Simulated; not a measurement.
# How long does PBE0 take for CLiSn2?

CLiSn2 has 4 atoms, and is taken here with a charge of +1 and with spin multiplicity 3, which need not be its ground state. A run at the PBE0/def2-TZVPD level (166 basis functions) finished in 2.5 min, on 1 thread of an Arm Neoverse V1.

Neighbour distances: Sn–C 2.06 Å, Li–C 1.99 Å. Single point, computed with an electronic-structure code. Settings: def2-TZVPD (166 functions); unrestricted; core potential. PBE0 took 2.5 min on 1 thread of an Arm Neoverse V1. Result: energy −473.88406 hartree.

Another geometry was used too. Neighbour distances: Sn–C 2.06 Å, Li–C 2.03 Å. Single point, computed with an electronic-structure code. Settings: def2-SVP (75 functions); unrestricted; no search from other starts; core potential. r²SCAN-D4 took 26 s on 1 thread of an Arm Neoverse V1. Result: energy −474.00926 hartree.

The PBE0/def2-TZVPD run was launched with `dft run input.yaml --threads 1 --pin off --max-ram 2610MiB --events-out events.jsonl --progress --plain --runs-dir runs`.

Times are wall-clock times, each measured once on a host shared with other jobs, which makes it rough. The times of the program are those of a development build of December 2026. Unless noted, its times include a search for a lower state from other starts. Results belong to these settings; their convergence is not shown here.
